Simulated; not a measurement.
C7H7ClF: results and run times by method

C7H7ClF (SMILES FC1C=CC=C[C+]1CCl) has 16 atoms, and is taken here with a charge of +1 and with spin multiplicity 1. A run at the r²SCAN-D4/def2-SVP level (165 basis functions) needed 2.6 s, on 4 threads of an Arm Neoverse V1.

Neighbour distances: C–Cl 1.82 Å, C–F 1.35 Å, C–C 1.36 to 1.48 Å, C–H 1.08 to 1.13 Å. Single points, run with an electronic-structure code. Hardware for each run: 4 threads of an Arm Neoverse V1.

Method     Basis                     Energy (hartree)  Wall time  Notes
r²SCAN-D4  def2-SVP (165 functions)  −830.02364        2.6 s      no search from other starts
HF         STO-3G (56 functions)     −818.26001        0.28 s

No cost ratio is given, since the runs differ in settings.

The r²SCAN-D4/def2-SVP run was launched with:
    dft run input.yaml --threads 4 --pin off --max-ram 7830MiB --events-out events.jsonl --progress --plain --runs-dir runs

Times are wall-clock times, each measured once on a shared host, where other jobs can slow it. The program was a development build of December 2026, and later builds may differ in speed. Unless noted, its times include a search for a lower state from other starts. The results hold for the settings shown, and need not be converged.
